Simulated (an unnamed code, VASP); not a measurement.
The cost of calculations on Ta19Cu

The system is a slab of composition Ta19Cu. A relaxation of the atoms at the r²SCAN+rVV10 level (20 atoms, 5×5×1 k mesh) needed 2.9 min in the unnamed code, on 8 threads of an Arm Neoverse V2.

Starting cell: 20 atoms, edges of 5.707, 5.707 and 21.319 Å, angles of 90°, 90° and 109.5°. Relaxation of the atoms, computed with the unnamed code. Settings: plane waves to 500 eV with PAW (an earlier set); a 5×5×1 k mesh; no spin polarisation. r²SCAN+rVV10 took 2.9 min on 8 threads of an Arm Neoverse V2. Result: no gap.

Another structure of this composition: 20 atoms, edges of 5.682, 5.682 and 21.278 Å, angles of 90°, 90° and 109.5°. Single point with forces, stress and fields on a grid, run with VASP 6.6.1. Settings: plane waves to 520 eV with PAW (Cu, Ta_pv); a 5×5×1 k mesh; no spin polarisation; PBEsol. Result: no gap, largest force 0.014 eV/Å.

The r²SCAN+rVV10 run was launched with:
    dft run input.yaml --threads 8 --pin off --max-ram 22528MiB --backend cpu --events-out ev --progress --plain --runs-dir out

Times are wall-clock times, each measured once on a shared host, where other jobs can slow it. The unnamed code was a development build of December 2026, and later builds may differ in speed. The results hold for the settings shown, and need not be converged.
